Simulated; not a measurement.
# Timings for BSiPH2F2: HF and r²SCAN

BSiPH2F2 (SMILES FB(F)[PH]#[SiH]) has 7 atoms, and is taken here as neutral and with spin multiplicity 1. A run at the r²SCAN-D4/def2-SVP level (88 basis functions) finished in 2.1 s, on 1 thread of an AMD EPYC 7R43 (Zen 3).

Neighbour distances include: Si–P 2.23 Å, B–P 1.86 Å, B–F 1.32 to 1.33 Å, P–H 1.38 Å. Single points, computed with an electronic-structure code. Each one ran with 1 thread of an AMD EPYC 7R43 (Zen 3).

| Method | Basis | Energy (hartree) | HOMO–LUMO gap (eV) | Wall time | Notes |
| --- | --- | --- | --- | --- | --- |
| r²SCAN-D4 | def2-SVP (88 functions) | −856.13050 | 1.99 | 2.1 s | no search from other starts |
| HF | STO-3G (35 functions) | −844.19972 | – | 0.22 s |  |

No ratio is drawn from the two times, since the runs differ in settings.

The r²SCAN-D4/def2-SVP run was launched with `dft run input.yaml --threads 1 --pin off --max-ram 2610MiB --events-out events.jsonl --progress --plain --runs-dir runs`.

Times are wall-clock times, each measured once on a shared host, where other jobs can slow it. The program was a development build of December 2026, and later builds may differ in speed. Unless noted, its times include a search for a lower state from other starts. The results hold for the settings shown, and need not be converged.
